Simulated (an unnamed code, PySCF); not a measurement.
# Timings for CH7NO3Si: PBE, CCSD(T) and more

CH7NO3Si (SMILES CO[Si](N)(O)O) has 13 atoms, and is taken here as neutral and with spin multiplicity 1. A run at the CCSD(T)/def2-TZVPP level (295 basis functions) needed 4.8 s in the unnamed code, on one NVIDIA H100 GPU and 2 threads of an AMD EPYC 7R13 (Zen 3).

Neighbour distances include: Si–O 1.64 Å, Si–N 1.70 Å, C–O 1.41 Å, O–H 0.96 Å. Single points, run with the unnamed code. Hardware for each run: one NVIDIA H100 GPU and 2 threads of an AMD EPYC 7R13 (Zen 3).

| Method | Basis | Energy (hartree) | Correlation energy (hartree) | HOMO–LUMO gap (eV) | Dipole (D) | Wall time | Notes |
| --- | --- | --- | --- | --- | --- | --- | --- |
| PBE-D4 | def2-TZVPP (295 functions) | −612.07317 | – | 5.88 | 0.75 | 2.2 s | also forces |
| r²SCAN-D4 | def2-TZVPP (295 functions) | −612.39542 | – | 6.90 | 0.79 | 2.6 s | also forces |
| B3LYP-D4 | def2-TZVPP (295 functions) | −612.62239 | – | 7.64 | 0.82 | 2.4 s | also forces |
| PBE0-D4 | def2-TZVPP (295 functions) | −612.11297 | – | 8.28 | – | 2.0 s |  |
| ωB97X-V | def2-TZVPP (295 functions) | −612.43019 | – | 12.68 | – | 2.3 s |  |
| B2PLYP | def2-TZVPP (295 functions) | −612.24176 | – | – | – | 2.5 s | 10 frozen orbitals |
| MP2 | def2-QZVPP (565 functions) | −611.61474 | −1.31532 | – | – | 3.8 s | 10 frozen orbitals |
| CCSD(T) | def2-TZVPP (295 functions) | −611.56770 | −1.29404 | – | – | 4.8 s | 10 frozen orbitals |

No ratio to PBE-D4/def2-TZVPP is drawn for the higher levels, because of different settings or a GPU on a shared host.

Another geometry was used too. Neighbour distances include: Si–O 1.65 to 1.66 Å, Si–N 1.71 Å, C–O 1.40 Å, O–H 0.96 Å. NMR calculations, run with PySCF 2.14.0 (with in-house routines). Settings: pcSseg-1 (144 functions); density fitting. Hardware for each run: 1 thread of an AMD EPYC 7R43 (Zen 3).

| Method | Mean C shielding (ppm) | Mean H shielding (ppm) | HOMO–LUMO gap (eV) |
| --- | --- | --- | --- |
| PBE | 126.2 | 29.23 | 5.94 |
| B3LYP | 126.4 | 29.40 | 7.75 |

The CCSD(T)/def2-TZVPP run was launched with `dft run in.yaml --threads 2 --pin off --events-out ev --progress --plain --max-ram 20480MiB --backend cuda --devices 0, --max-vram 18GiB`.

Times are wall-clock times, each measured once on a shared host, where other jobs can slow it. Other jobs may have used the GPU too. The times of the unnamed code are those of a development build of December 2026. Unless noted, its times include a search for a lower state from other starts. The results hold for the settings shown, and need not be converged.
